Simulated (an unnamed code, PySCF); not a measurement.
# C6H10F at 4 levels of theory: results, times and hardware

C6H10F (SMILES CCC=C[C+](C)F) has 17 atoms, and is taken here with a charge of +1 and with spin multiplicity 1. A run at the CCSD(T)/def2-SVP level (148 basis functions) took 58 s in the unnamed code, on 2 threads of an Intel Xeon at 2.7 GHz.

Neighbour distances: C–F 1.30 Å, C–C 1.38 to 1.55 Å, C–H 1.09 to 1.11 Å. Single points, computed with the unnamed code. Each one ran with 2 threads of an Intel Xeon at 2.7 GHz.
- MP2 (def2-TZVPP, 357 functions; 7 frozen orbitals): 21 s; energy −333.54699 hartree, correlation energy −1.21557 hartree
- CCSD(T) (def2-SVP, 148 functions; 7 frozen orbitals): 58 s; energy −333.03714 hartree, correlation energy −1.08761 hartree

No cost ratio is given, since the runs differ in settings.

Another geometry was used too. Neighbour distances: C–F 1.31 Å, C–C 1.38 to 1.52 Å, C–H 1.08 to 1.10 Å. NMR calculation, run with PySCF 2.14.0 (with in-house routines). Settings: pcSseg-1 (169 functions); density fitting; B3LYP. Result: mean C shielding 68.8 ppm, mean H shielding 27.71 ppm, HOMO–LUMO gap 4.88 eV.

Neighbour distances: C–F 1.31 Å, C–C 1.38 to 1.52 Å, C–H 1.08 to 1.10 Å. Single point, computed with the unnamed code. Settings: def2-SVP (148 functions); no search from other starts. r²SCAN-D4 took 3.6 s on 2 threads of an Intel Xeon at 2.7 GHz. Result: energy −333.76494 hartree, HOMO–LUMO gap 3.46 eV.

The CCSD(T)/def2-SVP run was launched with `dft run input.yaml --threads 2 --pin off --max-ram 5220MiB --events-out events.jsonl --progress --plain --runs-dir runs`.

Times are wall-clock times, each measured once on a host shared with other jobs, which makes it rough. The unnamed code was a development build of December 2026, and later builds may differ in speed. Unless noted, its times include a search for a lower state from other starts. Results belong to these settings; their convergence is not shown here.
